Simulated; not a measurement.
# How long does CCSD(T) take for C4H8GeO4?

C4H8GeO4 (SMILES CC(=O)[O][GeH2][O]C(C)=O) has 17 atoms, and is taken here as neutral and with spin multiplicity 1. A run at the CCSD(T)/def2-TZVPP level (408 basis functions) needed 45 s, on one NVIDIA H100 GPU and 4 threads of an AMD EPYC 7R13 (Zen 3). Every run below took under a minute.

Neighbour distances include: Ge–O 1.81 Å, C–O 1.21 to 1.33 Å, C–C 1.50 Å, Ge–H 1.52 Å. Single points, computed with an electronic-structure code. Each run used one NVIDIA H100 GPU and 4 threads of an AMD EPYC 7R13 (Zen 3).

| Method | Basis | Energy (hartree) | Correlation energy (hartree) | HOMO–LUMO gap (eV) | Dipole (D) | Wall time | Notes |
| --- | --- | --- | --- | --- | --- | --- | --- |
| LDA | def2-TZVPP (408 functions) | −2528.68058 | – | 5.20 | – | 6.5 s |  |
| revPBE-D4 | def2-TZVPP (408 functions) | −2535.15901 | – | 5.31 | – | 10 s |  |
| B97M-V | def2-TZVPP (408 functions) | −2534.95171 | – | 6.11 | – | 8.5 s |  |
| r²SCAN-D4 | def2-TZVPP (408 functions) | −2535.18168 | – | 5.91 | 0.65 | 6.5 s | also forces |
| HF | cc-pVTZ-DK (395 functions) | −2553.21726 | – | – | 0.78 | 18 s | also forces |
| HSE06-D4 | def2-TZVPP (408 functions) | −2534.63902 | – | 7.23 | – | 6.5 s |  |
| PBE0-D4 | def2-TZVPP (408 functions) | −2534.66146 | – | 8.02 | – | 10 s |  |
| r²SCANh-D4 | def2-TZVPP (408 functions) | −2535.14568 | – | 6.93 | – | 9.5 s |  |
| B2PLYP | def2-TZVPP (408 functions) | −2534.72267 | – | – | – | 12 s | 17 frozen orbitals |
| MP2 | def2-QZVPP (785 functions) | −2533.51012 | −2.20739 | – | – | 21 s | 17 frozen orbitals |
| RPA@PBE | def2-TZVPP (408 functions) | −2533.95832 | −2.85164 | – | – | 15 s | 17 frozen orbitals |
| CCSD(T) | def2-TZVPP (408 functions) | −2533.17439 | −1.93462 | – | – | 45 s | 17 frozen orbitals |

No ratio to LDA/def2-TZVPP is drawn for the higher levels, because of different settings or a GPU on a shared host. A busy host probably lengthened several of these runs.

The CCSD(T)/def2-TZVPP run was launched with `dft run in.yaml --threads 4 --pin off --events-out ev --progress --plain --max-ram 66560MiB --backend cuda --devices 0, --max-vram 37GiB`.

Times are wall-clock times, each measured once on a shared host, where other jobs can slow it. Other jobs may have used the GPU too. The times of the program are those of a development build of December 2026. Unless noted, its times include a search for a lower state from other starts. Results belong to these settings; their convergence is not shown here.
